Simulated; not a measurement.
# What HF and r²SCAN cost for C2H7BGe

C2H7BGe (SMILES C[BH][Ge][CH3]) has 11 atoms, and is taken here as neutral and with spin multiplicity 1. A run at the r²SCAN-D4/def2-SVP level (109 basis functions) needed 4.5 s, on 2 threads of an AMD EPYC (Zen 3).

Neighbour distances include: Ge–C 2.04 Å, B–Ge 2.09 Å, B–C 1.57 Å, C–H 1.09 Å. Single points, computed with an electronic-structure code. Each one ran with 2 threads of an AMD EPYC (Zen 3).
- r²SCAN-D4 (def2-SVP, 109 functions; no search from other starts): 4.5 s; energy −2181.80162 hartree
- HF (STO-3G, 40 functions): 0.92 s; energy −2154.95673 hartree

No cost ratio is given, since the runs differ in settings.

The r²SCAN-D4/def2-SVP run was launched with `dft run input.yaml --threads 2 --pin off --max-ram 4350MiB --events-out events.jsonl --progress --plain --runs-dir runs`.

Each time is the wall time of a single run on a shared host, where other jobs can slow it. The program was a development build of December 2026, and later builds may differ in speed. Unless noted, its times include a search for a lower state from other starts. Results belong to these settings; their convergence is not shown here.
